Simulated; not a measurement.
What BLYP and CCSD(T) cost for In2H2F4

In2H2F4 has 8 atoms, and is taken here as neutral and with spin multiplicity 1. A run at the CCSD(T)/def2-SVP level (118 basis functions) took 25 s, on 4 threads of an Arm Neoverse V1. Every run below took under a minute.

Neighbour distances: In–In 3.34 Å, In–F 1.93 to 2.12 Å, In–H 1.68 Å. Single points, computed with an electronic-structure code. Settings: core potential. Hardware for each run: 4 threads of an Arm Neoverse V1.

Method     Basis                       Energy (hartree)  Correlation energy (hartree)  HOMO–LUMO gap (eV)  Dipole (D)  Wall time  Notes
BLYP-D4    def2-TZVPP (252 functions)  −781.09183        –                             5.43                –           3.1 s
revPBE-D4  def2-TZVPP (252 functions)  −781.16204        –                             5.54                –           2.7 s
B97M-V     def2-TZVPP (252 functions)  −781.06407        –                             6.14                –           11 s
r²SCAN-D4  def2-TZVPP (252 functions)  −781.18383        –                             6.22                4.93        7.5 s      also forces
HSE06-D4   def2-TZVPP (252 functions)  −780.79346        –                             7.40                –           5.0 s
LC-ωPBE    def2-TZVPP (252 functions)  −781.04971        –                             13.25               –           3.6 s
PBE0-D4    def2-TZVPP (252 functions)  −780.81292        –                             8.18                –           4.6 s
B2PLYP     def2-TZVPP (252 functions)  −780.56241        –                             –                   –           9.0 s      12 frozen orbitals
MP2        def2-TZVPP (252 functions)  −779.27274        −1.58080                      –                   –           6.0 s      12 frozen orbitals
RPA@PBE    def2-TZVPP (252 functions)  −779.89119        −2.31619                      –                   –           9.5 s      12 frozen orbitals
CCSD(T)    def2-SVP (118 functions)    −778.13804        −0.96866                      –                   –           25 s       12 frozen orbitals

With matching settings and hardware, B2PLYP/def2-TZVPP took about 2.9 times as long as BLYP-D4/def2-TZVPP, MP2/def2-TZVPP about 1.9 times and RPA@PBE/def2-TZVPP about 3.1 times. No ratio to BLYP-D4/def2-TZVPP is drawn for r²SCAN-D4/def2-TZVPP or CCSD(T)/def2-SVP, since the runs differ in settings.

The CCSD(T)/def2-SVP run was launched with:
    dft run in.yaml --threads 4 --pin off --events-out ev --progress --plain --max-ram 10444MiB

Each time is the wall time of a single run on a host shared with other jobs, which makes it rough. The program was a development build of December 2026, and later builds may differ in speed. Unless noted, its times include a search for a lower state from other starts. Results belong to these settings; their convergence is not shown here.
